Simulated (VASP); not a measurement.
# OsSb: results and run times by method

The system is a crystal of composition OsSb. A run at the r²SCAN level (2 atoms, 12×12×12 k mesh) finished in 2.3 min in VASP, with 1 MPI rank on an Intel Xeon Platinum 8375C (Ice Lake). Every run below took under five minutes.

Cell: 2 atoms, space group Fm-3m, edges of 3.838 Å, angles of 60°, 19.98 Å³ per atom. Single points, computed with VASP 6.6.1. Settings: a 12×12×12 k mesh; no spin polarisation.

| Method | Basis | Gap (eV) | Pressure (GPa) | Wall time | Hardware | Notes |
| --- | --- | --- | --- | --- | --- | --- |
| PBE+U | PAW (Os, Sb), 600 eV | none | −1.4 | 31 s | 1 MPI rank, Intel Xeon | U = 4 eV on Os |
| r²SCAN | PAW (Os, Sb), 520 eV | none | −3.3 | 2.3 min | 1 MPI rank, Intel Xeon Platinum 8375C (Ice Lake) | also fields on a grid |

No cost ratio is given, since the runs differ in hardware and settings. The time of r²SCAN includes a first step with PBE, which took 20 s.

Each step of the r²SCAN run was launched with `mpirun -np 1 vasp_std > vasp.out`.

Each time is the wall time of a single run on a host shared with other jobs, which makes it rough. Results belong to these settings; their convergence is not shown here.
